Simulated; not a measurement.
# Timings for C5H4FN: r²SCAN, CCSD(T) and more

C5H4FN (SMILES C=C(C#N)C=CF) has 11 atoms, and is taken here as neutral and with spin multiplicity 1. A run at the CCSD(T)/def2-SVP level (118 basis functions) finished in 25 s, on 2 threads of an Arm Neoverse V1. Every run below took under a minute.

Neighbour distances: C–F 1.33 Å, C–N 1.17 Å, C–C 1.35 to 1.46 Å, C–H 1.10 Å. Single points, run with an electronic-structure code. Hardware for each run: 2 threads of an Arm Neoverse V1.

| Method | Basis | Energy (hartree) | Correlation energy (hartree) | Wall time | Notes |
| --- | --- | --- | --- | --- | --- |
| MP2 | def2-TZVPP (273 functions) | −346.84282 | −1.21733 | 12 s | 7 frozen orbitals |
| CCSD(T) | def2-SVP (118 functions) | −346.28681 | −1.06383 | 25 s | 7 frozen orbitals |

No cost ratio is given, since the runs differ in settings.

Another geometry was used too. Neighbour distances: C–F 1.33 Å, C–N 1.14 Å, C–C 1.33 to 1.46 Å, C–H 1.08 Å. Single point, run with an electronic-structure code. Settings: def2-SVP (118 functions); no search from other starts. r²SCAN-D4 took 2.1 s on 2 threads of an Arm Neoverse V1. Result: energy −347.01125 hartree.

The CCSD(T)/def2-SVP run was launched with `dft run input.yaml --threads 2 --pin off --max-ram 4350MiB --events-out events.jsonl --progress --plain --runs-dir runs`.

Times are wall-clock times, each measured once on a host shared with other jobs, which makes it rough. The times of the program are those of a development build of December 2026. Unless noted, its times include a search for a lower state from other starts. The results hold for the settings shown, and need not be converged.
